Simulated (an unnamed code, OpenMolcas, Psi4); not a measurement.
What full CI cost for CH3Te

CH3Te has 5 atoms, and is taken here with a charge of +1 and with spin multiplicity 1. A run at the full CI/STO-3G level (35 basis functions) needed 3.4 min in the unnamed code, on 1 thread of an Intel Xeon Platinum 8259CL (Cascade Lake).

Neighbour distances: C–Te 2.14 Å, C–H 1.09 Å. Single points, computed with the unnamed code.

Method    Basis                     Energy (hartree)  Correlation energy (hartree)  HOMO–LUMO gap (eV)  Wall time  Hardware                                             Notes
SVWN5     def2-SVPD (79 functions)  −306.74197        –                             –                   4.8 s      1 thread, Arm Neoverse V2                            core potential
revPBE    def2-SVPD (79 functions)  −307.55993        –                             –                   8.1 s      1 thread, Arm Neoverse V2                            core potential
r²SCAN    def2-SVPD (79 functions)  −307.59079        –                             –                   17 s       1 thread, Arm Neoverse V2                            core potential
HF        def2-SVPD (79 functions)  −306.23425        –                             7.16                3.3 s      1 thread, Arm Neoverse V2                            core potential
B3LYP     def2-SVPD (79 functions)  −307.61243        –                             0.57                13 s       1 thread, Arm Neoverse V2                            core potential
HSE06     def2-SVPD (79 functions)  −307.47471        –                             0.29                9.9 s      1 thread, Arm Neoverse V2                            core potential
PBE0      def2-SVPD (79 functions)  −307.47894        –                             1.07                9.9 s      1 thread, Arm Neoverse V2                            core potential
PBE-QIDH  def2-SVPD (79 functions)  −307.17814        –                             –                   11 s       1 thread, Arm Neoverse V2                            5 frozen orbitals; core potential
MP2       def2-SVPD (79 functions)  −306.48192        −0.24768                      –                   4.8 s      1 thread, Arm Neoverse V2                            5 frozen orbitals; core potential
RPA@PBE0  def2-SVPD (79 functions)  −306.61675        −0.39531                      –                   17 s       1 thread, Arm Neoverse V2                            5 frozen orbitals; core potential
CCSD(T)   def2-SVPD (79 functions)  −306.53036        −0.29611                      –                   14 s       1 thread, Arm Neoverse V2                            5 frozen orbitals; core potential
full CI   STO-3G (35 functions)     −6586.11124       –                             –                   3.4 min    1 thread, Intel Xeon Platinum 8259CL (Cascade Lake)  19 frozen orbitals

No ratio to SVWN5/def2-SVPD is drawn for the higher levels, because of different hardware or settings or searches for a lower state. MP2/def2-SVPD gives 84 % of the correlation energy of CCSD(T)/def2-SVPD.

The geometry is the same as above. Single points, computed with Psi4 1.11. Settings: def2-SVPD (79 functions); core potential.

Method   Energy (hartree)  Correlation energy (hartree)  HOMO–LUMO gap (eV)  Hardware                                               Notes
HF       −306.23270        –                             7.11                1 thread, Intel Xeon Platinum 8488C (Sapphire Rapids)  also forces
ωB97M-V  −307.46140        –                             5.41                1 thread, Intel Xeon 6975P-C (Granite Rapids)
B2PLYP   −307.19628        –                             –                   1 thread, Intel Xeon 6975P-C (Granite Rapids)          5 frozen orbitals; density fitting for correlation
MP2      −306.48017        −0.24748                      –                   1 thread, Intel Xeon Platinum 8488C (Sapphire Rapids)  5 frozen orbitals
CCSD     −306.51716        −0.28447                      –                   1 thread, Intel Xeon Platinum 8488C (Sapphire Rapids)  5 frozen orbitals

MP2 gives 87 % of the correlation energy of CCSD.

The geometry is the same as above. Single points, run with OpenMolcas 26.06. Settings: def2-SVPD (79 functions); core potential. Each one ran with 1 thread of an Arm Neoverse V1.

Method   Energy (hartree)  Correlation energy (hartree)  HOMO–LUMO gap (eV)  Notes
PBE      −307.45395        –                             1.03
r²SCAN   −307.58887        –                             0.71
HF       −306.23425        –                             7.16
PBE0     −307.47894        –                             1.07
B2PLYP   −307.19629        –                             –                   5 frozen orbitals
MP2      −306.48192        −0.24768                      –                   5 frozen orbitals
CCSD(T)  −306.53036        −0.29611                      –                   5 frozen orbitals

MP2 gives 84 % of the correlation energy of CCSD(T).

The full CI/STO-3G run was launched with:
    dft run input.yaml --threads 1 --pin off --max-ram 2610MiB --events-out events.jsonl --progress --plain --runs-dir runs

Each time is the wall time of a single run on a shared host, where other jobs can slow it. The unnamed code was a development build of December 2026, and later builds may differ in speed. Unless noted, its times include a search for a lower state from other starts. Results belong to these settings; their convergence is not shown here.
